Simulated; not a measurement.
# C4Mg: results and run times by method

C4Mg has 5 atoms, and is taken here with a charge of +1 and with spin multiplicity 2. A run at the CCSD(T)/def2-TZVPP level (156 basis functions) finished in 92 s, on 4 threads of an Arm Neoverse V1, building on an earlier run.

Neighbour distances: Mg–C 2.18 to 2.39 Å, C–C 1.27 to 1.37 Å. Single points, computed with an electronic-structure code. Settings: unrestricted; no search from other starts; started from an earlier run. Each run used 4 threads of an Arm Neoverse V1.

| Method | Basis | Energy (hartree) | Correlation energy (hartree) | Wall time | Notes |
| --- | --- | --- | --- | --- | --- |
| PBE-D4 | def2-TZVP (156 functions) | −351.70038 | – | 2.2 s | also forces |
| r²SCAN-D4 | def2-TZVP (156 functions) | −351.90074 | – | 4.5 s |  |
| BHLYP-D4 | def2-TZVP (156 functions) | −351.91268 | – | 6.0 s |  |
| PBE0-D4 | def2-TZVP (156 functions) | −351.71156 | – | 6.5 s |  |
| r²SCAN0-D4 | def2-TZVP (156 functions) | −351.86360 | – | 10 s |  |
| CCSD(T) | def2-TZVPP (156 functions) | −351.41140 | −0.78838 | 92 s | 5 frozen orbitals |

No ratio to PBE-D4/def2-TZVP is drawn for the higher levels, since the runs differ in settings. ⟨S²⟩ of the unrestricted determinant reaches 1.23, against 0.75 for a pure spin state. The T1 diagnostic reaches 0.049, so coupled cluster is less dependable here than usual.

The CCSD(T)/def2-TZVPP run was launched with `dft run in.yaml --threads 4 --pin off --events-out ev --progress --plain --max-ram 3916MiB`.

Each time is the wall time of a single run on a host shared with other jobs, which makes it rough. The times of the program are those of a development build of December 2026. Results belong to these settings; their convergence is not shown here.
